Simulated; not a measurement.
# YSn3: results and run times by method

The system is a crystal of composition YSn3. A relaxation of cell and atoms at the r²SCAN level (4 atoms, 14×14×14 k mesh) took 3.3 min, on 1 thread of a virtual AMD Turin (Zen 5). Every run below took under five minutes.

Starting cell: 4 atoms, space group I4/mmm, edges of 6.181 Å, angles of 137.9°, 137.9° and 61°, 26.20 Å³ per atom. Relaxations of cell and atoms, computed with an electronic-structure code. Settings: a 14×14×14 k mesh; no spin polarisation.

| Method | Basis | Relaxed volume (Å³/atom) | Gap (eV) | Wall time | Hardware | Notes |
| --- | --- | --- | --- | --- | --- | --- |
| PBE | PAW, 420 eV | 26.57 | none | 3.1 min | 1 thread, Arm Neoverse V2 | also fields on a grid |
| r²SCAN | PAW, 500 eV | 26.14 | none | 3.3 min | 1 thread, virtual AMD Turin (Zen 5) |  |

No ratio is drawn from the two times, since the runs differ in hardware and settings.

The r²SCAN run was launched with `dft run input.yaml --threads 1 --pin off --max-ram 3072MiB --backend cpu --events-out ev --progress --plain --runs-dir out`.

Times are wall-clock times, each measured once on a host shared with other jobs, which makes it rough. The program was a development build of December 2026, and later builds may differ in speed. The results hold for the settings shown, and need not be converged.
